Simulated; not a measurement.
# What B97M-V and B3LYP cost for CH4IInO

CH4IInO (SMILES O[CH2][InH][I]) has 8 atoms, and is taken here as neutral and with spin multiplicity 3, which need not be its ground state. A run at the B3LYP-D3(BJ)/def2-TZVP level (186 basis functions) needed 21 s, on 2 threads of an Intel Xeon Platinum 8488C (Sapphire Rapids). Every run below took under a minute.

Neighbour distances include: In–I 2.71 Å, In–C 2.18 Å, C–O 1.40 Å, In–H 1.71 Å. Single points, computed with an electronic-structure code. Settings: unrestricted; core potential. Hardware for each run: 2 threads of an Intel Xeon Platinum 8488C (Sapphire Rapids).

| Method | Basis | Energy (hartree) | Dipole (D) | Wall time | Notes |
| --- | --- | --- | --- | --- | --- |
| B97M-V | def2-SVPD (142 functions) | −603.32694 | – | 32 s |  |
| B3LYP-D3(BJ) | def2-TZVP (186 functions) | −603.69106 | 2.99 | 21 s | also forces |
| ωB97X | def2-mTZVP (127 functions) | −603.44902 | – | 52 s |  |

No ratio to B97M-V/def2-SVPD is drawn for B3LYP-D3(BJ)/def2-TZVP or ωB97X/def2-mTZVP, since the runs differ in settings.

The B3LYP-D3(BJ)/def2-TZVP run was launched with `dft run in.yaml --threads 2 --pin off --events-out ev --progress --plain --max-ram 4352MiB`.

Each time is the wall time of a single run on a shared host, where other jobs can slow it. The program was a development build of December 2026, and later builds may differ in speed. Unless noted, its times include a search for a lower state from other starts. Results belong to these settings; their convergence is not shown here.
